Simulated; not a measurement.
# How long does HSE06 take for Be5Se4?

Be5Se4 has 9 atoms, and is taken here with a charge of −1 and with spin multiplicity 2. A run at the HSE06-D4/def2-SVP level (173 basis functions) needed 11 s, on 4 threads of an Arm Neoverse V2, building on an earlier run.

Neighbour distances: Be–Se 2.03 to 2.04 Å, Be–Be 2.05 Å. Single points, computed with an electronic-structure code. Settings: def2-SVP (173 functions); unrestricted; no search from other starts. Each run used 4 threads of an Arm Neoverse V2.
- PBE-D4 (started from an earlier run): 6.5 s; energy −9677.51030 hartree
- HSE06-D4 (started from an earlier run): 11 s; energy −9677.85643 hartree
- PBE0-D4: 14 s; energy −9677.84966 hartree

No ratio to PBE-D4 is drawn for HSE06-D4 or PBE0-D4, because of different settings or a start from an earlier run. The highest filled level lies above zero in at least one run, where the extra charge is then held only by the finite basis.

The HSE06-D4 run was launched with `dft run in.yaml --threads 4 --pin off --events-out ev --progress --plain --max-ram 4787MiB`.

Times are wall-clock times, each measured once on a host shared with other jobs, which makes it rough. The program was a development build of December 2026, and later builds may differ in speed. Results belong to these settings; their convergence is not shown here.
